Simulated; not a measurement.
# How long does r²SCAN take for Ir3Al5?

The system is a crystal of composition Ir3Al5. A relaxation of cell and atoms at the r²SCAN level (8 atoms, 10×10×6 k mesh) finished in 3.9 min, on 2 threads of an Intel Xeon at 2.5 GHz (Skylake/Cascade Lake). Every run below took under five minutes.

Starting cell: 8 atoms, space group P4/mmm, edges of 3.991, 3.991 and 7.077 Å, angles of 90°, 14.09 Å³ per atom. Relaxation of cell and atoms, computed with an electronic-structure code. Settings: plane waves to 500 eV with PAW; a 10×10×6 k mesh; no spin polarisation. r²SCAN took 3.9 min on 2 threads of an Intel Xeon at 2.5 GHz (Skylake/Cascade Lake). Result: relaxed volume 14.09 Å³/atom, no gap.

Starting cell: 8 atoms, space group P4/mmm, edges of 3.745, 3.745 and 8.001 Å, angles of 90°, 14.03 Å³ per atom. Relaxation of cell and atoms, run with an electronic-structure code. Settings: plane waves to 420 eV with PAW; a 6×6×4 k mesh; no spin polarisation. PBEsol took 23 s on 2 threads of an Arm Neoverse V2. Result: relaxed volume 14.10 Å³/atom, no gap.

The r²SCAN run was launched with `dft run input.yaml --threads 2 --pin off --max-ram 5120MiB --backend cpu --events-out ev --progress --plain --runs-dir out`.

Times are wall-clock times, each measured once on a shared host, where other jobs can slow it. The program was a development build of December 2026, and later builds may differ in speed. The results hold for the settings shown, and need not be converged.
